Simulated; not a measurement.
# Y5F at 2 levels of theory: results, times and hardware

The system is a crystal of composition Y5F. A run at the r²SCAN level (12 atoms, 12×12×1 k mesh) took 20 s, on 1 thread of an AMD EPYC 9R45 (Zen 5). Every run below took under a minute.

Cell: 12 atoms, space group P-3m1, edges of 3.661, 3.661 and 29.450 Å, angles of 90°, 90° and 120°, 28.48 Å³ per atom. Single points with forces and stress, run with an electronic-structure code. Settings: no spin polarisation. Hardware for each run: 1 thread of an AMD EPYC 9R45 (Zen 5).
- PBE (plane waves to 420 eV with PAW; 6×6×1 mesh): 4.1 s; no gap, pressure 0.0 GPa, largest force 0.015 eV/Å
- r²SCAN (plane waves to 500 eV with PAW; 12×12×1 mesh): 20 s; no gap, pressure 0.3 GPa, largest force 0.307 eV/Å

No cost ratio is given, since the runs differ in settings.

The r²SCAN run was launched with `dft run input.yaml --threads 1 --pin off --max-ram 2560MiB --backend cpu --events-out ev --progress --plain --runs-dir out`.

Each time is the wall time of a single run on a host shared with other jobs, which makes it rough. The times of the program are those of a development build of December 2026. Results belong to these settings; their convergence is not shown here.
